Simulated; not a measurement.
# BSiHClF2 at 3 levels of theory: results, times and hardware

BSiHClF2 (SMILES FB(F)[SiH+]Cl) has 6 atoms, and is taken here with a charge of +1 and with spin multiplicity 1. A run at the CCSD(T)/def2-SVP level (83 basis functions) needed 4.5 s, on 1 thread of an Intel Xeon 6975P-C (Granite Rapids). Every run below took under ten seconds.

Neighbour distances: Si–Cl 1.99 Å, B–Si 2.08 Å, B–F 1.29 Å, Si–H 1.48 Å. Single points, run with an electronic-structure code. Hardware for each run: 1 thread of an Intel Xeon 6975P-C (Granite Rapids).

| Method | Basis | Energy (hartree) | Correlation energy (hartree) | Wall time | Notes |
| --- | --- | --- | --- | --- | --- |
| MP2 | def2-TZVPP (191 functions) | −973.41577 | −0.86014 | 4.2 s | 13 frozen orbitals |
| CCSD(T) | def2-SVP (83 functions) | −972.70738 | −0.69904 | 4.5 s | 13 frozen orbitals |

No cost ratio is given, since the runs differ in settings.

Another geometry was used too. Neighbour distances: Si–Cl 1.94 Å, B–Si 2.03 Å, B–F 1.29 to 1.30 Å, Si–H 1.47 Å. Single point, computed with an electronic-structure code. Settings: def2-SVP (83 functions); no search from other starts. r²SCAN-D4 took 1.2 s on 1 thread of an Intel Xeon 6975P-C (Granite Rapids). Result: energy −974.07979 hartree, HOMO–LUMO gap 3.70 eV.

The CCSD(T)/def2-SVP run was launched with `dft run input.yaml --threads 1 --pin off --max-ram 2610MiB --events-out events.jsonl --progress --plain --runs-dir runs`.

Times are wall-clock times, each measured once on a host shared with other jobs, which makes it rough. The program was a development build of December 2026, and later builds may differ in speed. Unless noted, its times include a search for a lower state from other starts. Results belong to these settings; their convergence is not shown here.
